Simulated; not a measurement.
# Hf4O3: results and run times by method

The system is a crystal of composition Hf4O3. A run at the r²SCAN level (7 atoms, 6×6×6 k mesh) finished in 91 s, on 1 thread of an Arm Neoverse V2.

Cell: 7 atoms, space group P-42m, edges of 4.970, 4.970 and 4.781 Å, angles of 90°, 16.87 Å³ per atom. Single points with forces and stress, run with an electronic-structure code. Settings: a 6×6×6 k mesh; no spin polarisation. Hardware for each run: 1 thread of an Arm Neoverse V2.

| Method | Basis | Gap (eV) | Pressure (GPa) | Largest force (eV/Å) | Wall time | Notes |
| --- | --- | --- | --- | --- | --- | --- |
| PBE | PAW, 420 eV | none | 0.0 | 0.004 | 4.7 min | also bands on a path, DOS, Bader charges, populations and fields on a grid |
| r²SCAN | PAW, 500 eV | none | −2.8 | 0.420 | 91 s |  |

No ratio is drawn from the two times, since the runs differ in settings.

The r²SCAN run was launched with `dft run input.yaml --threads 1 --pin off --max-ram 2560MiB --backend cpu --events-out ev --progress --plain --runs-dir out`.

Times are wall-clock times, each measured once on a host shared with other jobs, which makes it rough. The program was a development build of December 2026, and later builds may differ in speed. Results belong to these settings; their convergence is not shown here.
